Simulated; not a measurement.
# SiNH4SOCl at 12 levels of theory: results, times and hardware

SiNH4SOCl (SMILES N[Si](O)(S)Cl) has 9 atoms, and is taken here as neutral and with spin multiplicity 1. A run at the CCSD(T)/def2-TZVPP level (244 basis functions) finished in 37 s, on 4 threads of an AMD EPYC 9R45 (Zen 5). Every run below took under a minute.

Neighbour distances include: Si–Cl 2.06 Å, Si–S 2.12 Å, Si–O 1.63 Å, Si–N 1.69 Å. Single points, computed with an electronic-structure code. Hardware for each run: 4 threads of an AMD EPYC 9R45 (Zen 5).

| Method | Basis | Energy (hartree) | Correlation energy (hartree) | HOMO–LUMO gap (eV) | Dipole (D) | Wall time | Notes |
| --- | --- | --- | --- | --- | --- | --- | --- |
| BLYP-D4 | def2-TZVPP (244 functions) | −1280.52370 | – | 5.69 | – | 0.90 s |  |
| revPBE-D4 | def2-TZVPP (244 functions) | −1280.30641 | – | 5.85 | – | 0.85 s |  |
| B97M-V | def2-TZVPP (244 functions) | −1280.22387 | – | 6.42 | – | 2.7 s |  |
| r²SCAN-D4 | def2-TZVPP (244 functions) | −1280.40431 | – | 6.50 | 1.10 | 1.8 s | also forces |
| HF | pcseg-2 (218 functions) | −1277.88136 | – | – | 1.10 | 1.1 s | also forces |
| HSE06-D4 | def2-TZVPP (244 functions) | −1279.97398 | – | 7.24 | – | 1.5 s |  |
| LC-ωPBE | def2-TZVPP (244 functions) | −1280.14334 | – | 13.00 | – | 1.1 s |  |
| PBE0-D4 | def2-TZVPP (244 functions) | −1280.00214 | – | 8.02 | – | 1.4 s |  |
| PBE-QIDH | def2-TZVPP (244 functions) | −1279.72847 | – | – | – | 2.1 s | 17 frozen orbitals |
| MP2 | def2-QZVPP (444 functions) | −1278.94813 | −1.01747 | – | – | 6.5 s | 17 frozen orbitals |
| RPA@PBE | def2-TZVPP (244 functions) | −1279.33243 | −1.50338 | – | – | 1.6 s | 17 frozen orbitals |
| CCSD(T) | def2-TZVPP (244 functions) | −1278.91136 | −1.02054 | – | – | 37 s | 17 frozen orbitals |

On like hardware and at like settings, PBE-QIDH/def2-TZVPP took about 0.78 times as long as B97M-V/def2-TZVPP, RPA@PBE/def2-TZVPP about 0.61 times and CCSD(T)/def2-TZVPP about 14 times. A ratio under one can come from fewer iterations or a quieter host. No ratio to B97M-V/def2-TZVPP is drawn for MP2/def2-QZVPP, since the runs differ in settings.

The CCSD(T)/def2-TZVPP run was launched with `dft run in.yaml --threads 4 --pin off --events-out ev --progress --plain --max-ram 10444MiB`.

Times are wall-clock times, each measured once on a shared host, where other jobs can slow it. The times of the program are those of a development build of December 2026. Unless noted, its times include a search for a lower state from other starts. Results belong to these settings; their convergence is not shown here.
